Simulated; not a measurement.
# The cost of calculations on WSiNH10OF

WSiNH10OF has 15 atoms, and is taken here as neutral and with spin multiplicity 1. A geometry optimisation at the B3LYP/def2-SVP level (142 basis functions) finished in 1.8 min, on 4 threads of an Arm Neoverse V1.

Neighbour distances at the start include: W–F 1.86 Å, W–O 1.86 Å, Si–N 1.73 Å, W–H 1.68 to 1.96 Å. No bond of normal length joins WH5OF and SiNH5, which come within 1.86 Å. Geometry optimisation, computed with an electronic-structure code. Settings: def2-SVP (142 functions); core potential. B3LYP took 1.8 min on 4 threads of an Arm Neoverse V1. Result: energy −592.20726 hartree, dipole 5.68 D.

Neighbour distances at the start include: W–F 1.90 Å, W–O 1.93 Å, Si–N 1.77 Å, W–H 1.67 to 1.70 Å. No bond of normal length joins WH5OF and SiNH5, which come within 2.22 Å. Geometry optimisation, run with an electronic-structure code. Settings: def2-SVP (142 functions); core potential. PBE took 30 s on 4 threads of an Arm Neoverse V2. Result: energy −591.83151 hartree, dipole 5.20 D.

The B3LYP run was launched with `dft run input.yaml --threads 4 --pin off --max-ram 5120MiB --backend cpu --events-out ev --progress --plain --runs-dir out`.

Each time is the wall time of a single run on a shared host, where other jobs can slow it. The program was a development build of December 2026, and later builds may differ in speed. Unless noted, its times include a search for a lower state from other starts. Results belong to these settings; their convergence is not shown here.
